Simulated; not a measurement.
# What r²SCAN and PBE0 cost for CH7KN2Si

CH7KN2Si has 12 atoms, and is taken here as neutral and with spin multiplicity 3, which need not be its ground state. A run at the PBE0/def2-TZVPD level (253 basis functions) finished in 32 s, on 2 threads of an Intel Xeon at 2.7 GHz. Every run below took under a minute.

Neighbour distances include: K–Si 3.25 Å, K–N 2.45 to 2.76 Å, Si–N 1.68 to 1.83 Å, Si–C 1.91 Å. Single point, computed with an electronic-structure code. Settings: def2-TZVPD (253 functions); unrestricted. PBE0 took 32 s on 2 threads of an Intel Xeon at 2.7 GHz. Result: energy −1040.80585 hartree.

Another geometry was used too. Neighbour distances include: K–Si 3.14 Å, K–N 2.38 to 2.70 Å, Si–N 1.67 to 1.79 Å, Si–C 1.91 Å. Single point, run with an electronic-structure code. Settings: def2-SVP (119 functions); unrestricted; no search from other starts. r²SCAN-D4 took 5.4 s on 2 threads of an Intel Xeon at 2.7 GHz. Result: energy −1040.76466 hartree.

The PBE0/def2-TZVPD run was launched with `dft run input.yaml --threads 2 --pin off --max-ram 4350MiB --events-out events.jsonl --progress --plain --runs-dir runs`.

Each time is the wall time of a single run on a host shared with other jobs, which makes it rough. The times of the program are those of a development build of December 2026. Unless noted, its times include a search for a lower state from other starts. The results hold for the settings shown, and need not be converged.
